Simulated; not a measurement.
Timings for ZnSiHOF: HF and r²SCAN

ZnSiHOF has 5 atoms, and is taken here as neutral and with spin multiplicity 1. A run at the r²SCAN-D4/def2-SVP level (82 basis functions) took 4.5 s, on 1 thread of an Arm Neoverse N1.

Neighbour distances: Zn–O 2.27 Å, Si–F 1.61 Å, Si–O 1.52 Å, Si–H 1.44 Å. Single points, computed with an electronic-structure code. Each run used 1 thread of an Arm Neoverse N1.

Method     Basis                    Energy (hartree)  Wall time  Notes
r²SCAN-D4  def2-SVP (82 functions)  −2243.98231       4.5 s      no search from other starts
HF         STO-3G (38 functions)    −2215.20136       2.6 s

No ratio is drawn from the two times, since the runs differ in settings.

The r²SCAN-D4/def2-SVP run was launched with:
    dft run input.yaml --threads 1 --pin off --max-ram 2610MiB --events-out events.jsonl --progress --plain --runs-dir runs

Each time is the wall time of a single run on a shared host, where other jobs can slow it. The program was a development build of December 2026, and later builds may differ in speed. Unless noted, its times include a search for a lower state from other starts. The results hold for the settings shown, and need not be converged.
